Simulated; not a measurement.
Timings for SiH2O2: r²SCAN, PBE0 and more

SiH2O2 (SMILES O[Si]O) has 5 atoms, and is taken here as neutral and with spin multiplicity 3, which need not be its ground state. A run at the PBE0/def2-TZVPD level (141 basis functions) finished in 11 s, on 1 thread of an AMD EPYC (Zen 3).

Neighbour distances: Si–O 1.65 Å, O–H 0.96 Å. Single points, computed with an electronic-structure code. Settings: unrestricted. Each one ran with 1 thread of an AMD EPYC (Zen 3).

Method     Basis                    Energy (hartree)  Wall time  Notes
r²SCAN-D4  def2-SVP (56 functions)  −440.79000        4.5 s      no search from other starts
HF         STO-3G (21 functions)    −434.34359        0.55 s

No ratio is drawn from the two times, since the runs differ in settings.

Another geometry was used too. Neighbour distances: Si–O 1.68 to 1.70 Å, O–H 0.98 Å. Single point, run with an electronic-structure code. Settings: def2-TZVPD (141 functions); unrestricted. PBE0 took 11 s on 1 thread of an AMD EPYC (Zen 3). Result: energy −440.89348 hartree.

The PBE0/def2-TZVPD run was launched with:
    dft run input.yaml --threads 1 --pin off --max-ram 2610MiB --events-out events.jsonl --progress --plain --runs-dir runs

Times are wall-clock times, each measured once on a shared host, where other jobs can slow it. The times of the program are those of a development build of December 2026. Unless noted, its times include a search for a lower state from other starts. Results belong to these settings; their convergence is not shown here.
